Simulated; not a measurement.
# C2H8BGaS at 3 levels of theory: results, times and hardware

C2H8BGaS (SMILES B[CH2][Ga]([CH3])[SH]) has 13 atoms, and is taken here as neutral and with spin multiplicity 1. A run at the CCSD(T)/def2-SVP level (132 basis functions) needed 15 s, on 2 threads of an Intel Xeon 6975P-C (Granite Rapids). Every run below took under a minute.

Neighbour distances include: Ga–S 2.23 Å, Ga–C 1.97 to 2.03 Å, B–C 1.52 Å, S–H 1.35 Å. Single points, computed with an electronic-structure code. Hardware for each run: 2 threads of an Intel Xeon 6975P-C (Granite Rapids).
- MP2 (def2-TZVPP, 295 functions; 17 frozen orbitals): 11 s; energy −2426.81318 hartree, correlation energy −0.86519 hartree
- CCSD(T) (def2-SVP, 132 functions; 17 frozen orbitals): 15 s; energy −2426.24366 hartree, correlation energy −0.79711 hartree

No ratio is drawn from the two times, since the runs differ in settings.

Another geometry was used too. Neighbour distances include: Ga–S 2.25 Å, Ga–C 2.05 to 2.09 Å, B–C 1.53 Å, S–H 1.33 Å. Single point, computed with an electronic-structure code. Settings: def2-SVP (132 functions); no search from other starts. r²SCAN-D4 took 2.6 s on 2 threads of an Intel Xeon 6975P-C (Granite Rapids). Result: energy −2428.39892 hartree, HOMO–LUMO gap 4.36 eV.

The CCSD(T)/def2-SVP run was launched with `dft run input.yaml --threads 2 --pin off --max-ram 5220MiB --events-out events.jsonl --progress --plain --runs-dir runs`.

Each time is the wall time of a single run on a shared host, where other jobs can slow it. The program was a development build of December 2026, and later builds may differ in speed. Unless noted, its times include a search for a lower state from other starts. Results belong to these settings; their convergence is not shown here.
